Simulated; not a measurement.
# Y5F: results and run times by method

The system is a crystal of composition Y5F. A run at the r²SCAN level (6 atoms, 10×10×4 k mesh) needed 52 s, on 1 thread of an Arm Neoverse V2. Every run below took under a minute.

Starting cell: 6 atoms, space group P4/mmm, edges of 4.456, 4.456 and 7.836 Å, angles of 90°, 25.94 Å³ per atom. Relaxation of cell and atoms, computed with an electronic-structure code. Settings: plane waves to 420 eV with PAW; a 4×4×2 k mesh; no spin polarisation. PBE took 8.5 s on 1 thread of an AMD EPYC 9R45 (Zen 5). Result: relaxed volume 31.15 Å³/atom, no gap.

Another cell: 6 atoms, space group P4/mmm, edges of 3.438, 3.438 and 14.137 Å, angles of 90°, 27.85 Å³ per atom. Single point with forces and stress, run with an electronic-structure code. Settings: plane waves to 500 eV with PAW; a 10×10×4 k mesh; no spin polarisation. r²SCAN took 52 s on 1 thread of an Arm Neoverse V2. Result: no gap, pressure 0.2 GPa, largest force 0.081 eV/Å.

The r²SCAN run was launched with `dft run input.yaml --threads 1 --pin off --max-ram 2560MiB --backend cpu --events-out ev --progress --plain --runs-dir out`.

Times are wall-clock times, each measured once on a shared host, where other jobs can slow it. The program was a development build of December 2026, and later builds may differ in speed. Results belong to these settings; their convergence is not shown here.
